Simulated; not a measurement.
C2H6B2O2 at 8 levels of theory: results, times and hardware

C2H6B2O2 (SMILES BB1OCC1O) has 12 atoms, and is taken here as neutral and with spin multiplicity 1. A run at the CCSD(T)/def2-TZVPP level (270 basis functions) needed 3.8 min, on 4 threads of an Arm Neoverse V1.

Neighbour distances include: C–O 1.40 to 1.45 Å, B–O 1.37 Å, C–C 1.54 Å, B–C 1.61 Å. Single points, computed with an electronic-structure code. Each run used 4 threads of an Arm Neoverse V1.

Method     Basis                       Energy (hartree)  Correlation energy (hartree)  HOMO–LUMO gap (eV)  Dipole (D)  Wall time  Notes
PBE-D4     def2-TZVPP (270 functions)  −279.69530        –                             3.17                2.55        2.9 s      also forces
r²SCAN-D4  def2-TZVPP (270 functions)  −279.88018        –                             3.78                2.52        5.0 s      also forces
PBE0-D4    def2-TZVPP (270 functions)  −279.71711        –                             5.53                –           3.0 s
ωB97M-V    def2-TZVPP (270 functions)  −279.93185        –                             9.72                2.46        12 s       also forces
ωB97X-V    def2-TZVPP (270 functions)  −279.95821        –                             10.14               –           8.0 s
B2PLYP     def2-TZVPP (270 functions)  −279.81584        –                             –                   –           6.0 s      6 frozen orbitals
MP2        def2-QZVPP (522 functions)  −279.47274        −1.06146                      –                   –           27 s       6 frozen orbitals
CCSD(T)    def2-TZVPP (270 functions)  −279.46998        −1.07155                      –                   –           3.8 min    6 frozen orbitals

With matching settings and hardware, r²SCAN-D4/def2-TZVPP took about 1.8 times as long as PBE-D4/def2-TZVPP, and ωB97M-V/def2-TZVPP about 4.0 times. No ratio to PBE-D4/def2-TZVPP is drawn for the other higher levels, since the runs differ in settings.

Neighbour distances at the start include: C–O 1.40 to 1.46 Å, B–O 1.38 Å, C–C 1.56 Å, B–C 1.62 Å. Geometry optimisations, computed with an electronic-structure code.

Method     Basis                      Energy (hartree)  Dipole (D)  Wall time  Hardware
r²SCAN-D4  def2-SVP (114 functions)   −279.55174        2.69        77 s       1 thread, Arm Neoverse V2
PBE0-D4    def2-TZVP (222 functions)  −279.71421        2.54        39 s       4 threads, Arm Neoverse V1

No cost ratio is given, since the runs differ in hardware and settings.

The CCSD(T)/def2-TZVPP run was launched with:
    dft run in.yaml --threads 4 --pin off --events-out ev --progress --plain --max-ram 10444MiB

Times are wall-clock times, each measured once on a shared host, where other jobs can slow it. The program was a development build of December 2026, and later builds may differ in speed. Unless noted, its times include a search for a lower state from other starts. Results belong to these settings; their convergence is not shown here.
